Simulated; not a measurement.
# What LDA and CCSD(T) cost for C2H6BFN

C2H6BFN (SMILES CN(C)[B]F) has 11 atoms, and is taken here as neutral and with spin multiplicity 2. A run at the CCSD(T)/def2-TZVPP level (239 basis functions) finished in 22 min, on 4 threads of an Arm Neoverse V2.

Neighbour distances: B–F 1.33 Å, C–N 1.44 to 1.45 Å, B–N 1.38 Å, C–H 1.09 to 1.10 Å. Single points, run with an electronic-structure code. Settings: unrestricted. Hardware for each run: 4 threads of an Arm Neoverse V2.

| Method | Basis | Energy (hartree) | Correlation energy (hartree) | Dipole (D) | Wall time | Notes |
| --- | --- | --- | --- | --- | --- | --- |
| LDA | def2-TZVPP (239 functions) | −257.27090 | – | – | 1.4 s |  |
| BLYP-D4 | def2-TZVPP (239 functions) | −259.32211 | – | – | 2.9 s |  |
| B97M-V | def2-TZVPP (239 functions) | −259.35223 | – | – | 13 s |  |
| r²SCAN-D4 | def2-TZVPP (239 functions) | −259.25478 | – | 2.55 | 7.5 s | also forces |
| HSE06-D4 | def2-TZVPP (239 functions) | −259.08872 | – | – | 4.4 s |  |
| LC-ωPBE | def2-TZVPP (239 functions) | −259.23098 | – | – | 3.4 s |  |
| PBE0-D4 | def2-TZVPP (239 functions) | −259.10272 | – | – | 3.9 s |  |
| PBE-QIDH | def2-TZVPP (239 functions) | −259.06156 | – | – | 6.5 s | 5 frozen orbitals |
| MP2 | def2-QZVPP (465 functions) | −258.89766 | −0.94587 | – | 27 s | 5 frozen orbitals |
| RPA@PBE | def2-TZVPP (239 functions) | −259.31598 | −1.43000 | – | 8.0 s | 5 frozen orbitals |
| CCSD(T) | def2-TZVPP (239 functions) | −258.88770 | −0.94805 | – | 22 min | 5 frozen orbitals |

No ratio to LDA/def2-TZVPP is drawn for the higher levels, because of different settings or searches for a lower state.

The CCSD(T)/def2-TZVPP run was launched with `dft run in.yaml --threads 4 --pin off --events-out ev --progress --plain --max-ram 10444MiB`.

Each time is the wall time of a single run on a shared host, where other jobs can slow it. The times of the program are those of a development build of December 2026. Unless noted, its times include a search for a lower state from other starts. Results belong to these settings; their convergence is not shown here.
